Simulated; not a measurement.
CH4BNO at 11 levels of theory: results, times and hardware

CH4BNO has 8 atoms, and is taken here as neutral and with spin multiplicity 1. A run at the CCSD(T)/def2-TZVPP level (180 basis functions) needed 31 s, on 2 threads of an Arm Neoverse V2. Every run below took under a minute.

Neighbour distances include: C–O 1.43 Å, B–O 1.40 Å, C–N 1.45 Å, B–N 1.41 Å. Single points, run with an electronic-structure code. Each run used 2 threads of an Arm Neoverse V2.

Method     Basis                       Energy (hartree)  Correlation energy (hartree)  HOMO–LUMO gap (eV)  Dipole (D)  Wall time  Notes
BLYP-D4    def2-TZVPP (180 functions)  −195.40054        –                             6.14                –           1.6 s
revPBE-D4  def2-TZVPP (180 functions)  −195.40688        –                             6.20                –           1.4 s
B97M-V     def2-TZVPP (180 functions)  −195.42939        –                             6.80                –           6.5 s
r²SCAN-D4  def2-TZVPP (180 functions)  −195.34281        –                             6.86                2.56        3.1 s      also forces
HSE06-D4   def2-TZVPP (180 functions)  −195.21882        –                             7.74                –           1.9 s
PBE0-D4    def2-TZVPP (180 functions)  −195.22921        –                             8.53                –           1.6 s
ωB97X-V    def2-TZVPP (180 functions)  −195.39252        –                             13.00               –           5.5 s
B2PLYP     def2-TZVPP (180 functions)  −195.29939        –                             –                   –           3.1 s      4 frozen orbitals
MP2        def2-QZVPP (348 functions)  −195.07174        −0.75350                      –                   –           11 s       4 frozen orbitals
RPA@PBE    def2-TZVPP (180 functions)  −195.38784        −1.12236                      –                   –           3.0 s      4 frozen orbitals
CCSD(T)    def2-TZVPP (180 functions)  −195.06219        −0.75335                      –                   –           31 s       4 frozen orbitals

With matching settings and hardware, B2PLYP/def2-TZVPP took about 2.0 times as long as BLYP-D4/def2-TZVPP, RPA@PBE/def2-TZVPP about 1.9 times and CCSD(T)/def2-TZVPP about 20 times. No ratio to BLYP-D4/def2-TZVPP is drawn for r²SCAN-D4/def2-TZVPP or MP2/def2-QZVPP, since the runs differ in settings.

The CCSD(T)/def2-TZVPP run was launched with:
    dft run in.yaml --threads 2 --pin off --events-out ev --progress --plain --max-ram 4352MiB

Each time is the wall time of a single run on a host shared with other jobs, which makes it rough. The times of the program are those of a development build of December 2026. Unless noted, its times include a search for a lower state from other starts. The results hold for the settings shown, and need not be converged.
